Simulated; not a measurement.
# How long does r²SCAN take for CaBr2?

The system is a crystal of composition CaBr2. A run at the r²SCAN level (12 atoms, 4×4×4 k mesh) took 4.4 min, on 1 thread of an Arm Neoverse V1.

Cell: 12 atoms, space group Fd-3m, edges of 8.561 Å, angles of 60°, 36.98 Å³ per atom. Single points with forces and stress, run with an electronic-structure code. Settings: no spin polarisation. Hardware for each run: 1 thread of an Arm Neoverse V1.

| Method | Basis | k mesh | Gap (eV) | Pressure (GPa) | Largest force (eV/Å) | Wall time | Notes |
| --- | --- | --- | --- | --- | --- | --- | --- |
| PBE | PAW, 420 eV | 2×2×2 | 4.69 | 0.0 | 0.000 | 4.9 s |  |
| r²SCAN | PAW, 500 eV | 4×4×4 | 5.30 | −0.6 | 0.047 | 4.4 min | also bands on a path, DOS and populations |

No cost ratio is given, since the runs differ in settings.

The r²SCAN run was launched with `dft run input.yaml --threads 1 --pin off --max-ram 2560MiB --backend cpu --events-out ev --progress --plain --runs-dir out`.

Each time is the wall time of a single run on a shared host, where other jobs can slow it. The times of the program are those of a development build of December 2026. Gaps are read on the k mesh, which can miss the band edges. The results hold for the settings shown, and need not be converged.
